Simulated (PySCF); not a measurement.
# What revPBE and PBE0 cost for C5H10NS

C5H10NS (SMILES CN=CC(C)(C)[S-]) has 17 atoms, and is taken here with a charge of −1 and with spin multiplicity 1. An NMR calculation at the PBE0/pcSseg-1 level (176 basis functions) needed 32 s in PySCF, on 1 thread of an Intel Xeon Platinum 8259CL (Cascade Lake). Every run below took under five minutes.

Neighbour distances: C–S 1.83 Å, C–N 1.28 to 1.44 Å, C–C 1.49 to 1.53 Å, C–H 1.09 to 1.10 Å. NMR calculations, computed with PySCF 2.14.0 (with in-house routines). Settings: density fitting. Each run used 1 thread of an Intel Xeon Platinum 8259CL (Cascade Lake).
- revPBE (pcSseg-1, 176 functions; also field gradients and a triplet excitation): 65 s; mean C shielding 119.5 ppm, mean H shielding 29.19 ppm, HOMO–LUMO gap 3.18 eV
- PBE0 (pcSseg-1, 176 functions): 32 s; mean C shielding 122.5 ppm, mean H shielding 29.21 ppm, HOMO–LUMO gap 5.02 eV
- ωB97X (pcSseg-0, 87 functions; also field gradients): 18 s; mean C shielding 132.2 ppm, mean H shielding 30.86 ppm, HOMO–LUMO gap 9.36 eV

No ratio to revPBE/pcSseg-1 is drawn for PBE0/pcSseg-1 or ωB97X/pcSseg-0, since the runs differ in settings.

Each time is the wall time of a single run on a shared host, where other jobs can slow it. Results belong to these settings; their convergence is not shown here.
